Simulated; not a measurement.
# BSiNH5F3 at 2 levels of theory: results, times and hardware

BSiNH5F3 (SMILES F[BH2-][NH2+][SiH](F)F) has 11 atoms, and is taken here as neutral and with spin multiplicity 1. A run at the r²SCAN-D4/def2-SVP level (113 basis functions) finished in 2.0 s, on 2 threads of an Intel Xeon Platinum 8259CL (Cascade Lake). Every run below took under ten seconds.

Neighbour distances include: Si–F 1.59 to 1.62 Å, Si–N 1.80 Å, B–F 1.45 Å, B–N 1.62 Å. Single points, computed with an electronic-structure code. Each one ran with 2 threads of an Intel Xeon Platinum 8259CL (Cascade Lake).
- r²SCAN-D4 (def2-SVP, 113 functions; no search from other starts): 2.0 s; energy −671.24730 hartree, HOMO–LUMO gap 7.22 eV
- HF (STO-3G, 39 functions): 0.30 s; energy −660.87364 hartree

No cost ratio is given, since the runs differ in settings.

The r²SCAN-D4/def2-SVP run was launched with `dft run input.yaml --threads 2 --pin off --max-ram 5220MiB --events-out events.jsonl --progress --plain --runs-dir runs`.

Each time is the wall time of a single run on a host shared with other jobs, which makes it rough. The program was a development build of December 2026, and later builds may differ in speed. Unless noted, its times include a search for a lower state from other starts. Results belong to these settings; their convergence is not shown here.
